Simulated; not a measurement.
# What r²SCAN and CCSD(T) cost for C2H8AlFGe

C2H8AlFGe (SMILES [CH3][Al]([F])[CH2][GeH3]) has 13 atoms, and is taken here as neutral and with spin multiplicity 1. A run at the CCSD(T)/def2-SVP level (132 basis functions) needed 20 s, on 2 threads of an Intel Xeon Platinum 8375C (Ice Lake). Every run below took under a minute.

Neighbour distances include: Ge–C 1.97 Å, Al–F 1.69 Å, Al–C 1.95 Å, Ge–H 1.55 Å. Single points, run with an electronic-structure code. Each run used 2 threads of an Intel Xeon Platinum 8375C (Ice Lake).

| Method | Basis | Energy (hartree) | Correlation energy (hartree) | Wall time | Notes |
| --- | --- | --- | --- | --- | --- |
| MP2 | def2-TZVPP (295 functions) | −2498.24048 | −0.95062 | 10 s | 17 frozen orbitals |
| CCSD(T) | def2-SVP (132 functions) | −2497.56869 | −0.84289 | 20 s | 17 frozen orbitals |

No ratio is drawn from the two times, since the runs differ in settings.

Another geometry was used too. Neighbour distances include: Ge–C 1.96 Å, Al–F 1.66 Å, Al–C 1.98 to 1.99 Å, Ge–H 1.50 Å. Single point, computed with an electronic-structure code. Settings: def2-SVP (132 functions); no search from other starts. r²SCAN-D4 took 2.1 s on 2 threads of an Intel Xeon Platinum 8375C (Ice Lake). Result: energy −2499.78327 hartree, HOMO–LUMO gap 5.94 eV.

The CCSD(T)/def2-SVP run was launched with `dft run input.yaml --threads 2 --pin off --max-ram 5220MiB --events-out events.jsonl --progress --plain --runs-dir runs`.

Each time is the wall time of a single run on a host shared with other jobs, which makes it rough. The times of the program are those of a development build of December 2026. Unless noted, its times include a search for a lower state from other starts. Results belong to these settings; their convergence is not shown here.
